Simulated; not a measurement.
# CH5BFNSi at 2 levels of theory: results, times and hardware

CH5BFNSi has 10 atoms, and is taken here with a charge of −1 and with spin multiplicity 2. A run at the B2PLYP/aug-cc-pVTZ level (349 basis functions) finished in 52 s, on 4 threads of an Arm Neoverse V1.

Neighbour distances include: B–Si 2.02 Å, C–F 1.34 Å, C–N 1.23 Å, B–N 1.36 Å. Single point, run with an electronic-structure code. Settings: aug-cc-pVTZ (349 functions); unrestricted; no search from other starts. B2PLYP (9 frozen orbitals) took 52 s on 4 threads of an Arm Neoverse V1. Result: energy −509.85164 hartree.

Another geometry was used too. Neighbour distances include: B–Si 2.03 Å, C–F 1.19 Å, C–N 0.80 Å, B–N 1.37 Å. No bond of normal length joins CH4BFNSi and H, which come within 1.41 Å. The geometry need not be a minimum. Single point, run with an electronic-structure code. Settings: pcseg-2 (224 functions); unrestricted. PBE0-DH (9 frozen orbitals) took 6.5 s on 4 threads of an Arm Neoverse V1. Result: energy −508.89151 hartree.

The B2PLYP/aug-cc-pVTZ run was launched with `dft run in.yaml --threads 4 --pin off --events-out ev --progress --plain --max-ram 10444MiB`.

Each time is the wall time of a single run on a shared host, where other jobs can slow it. The times of the program are those of a development build of December 2026. Unless noted, its times include a search for a lower state from other starts. Results belong to these settings; their convergence is not shown here.
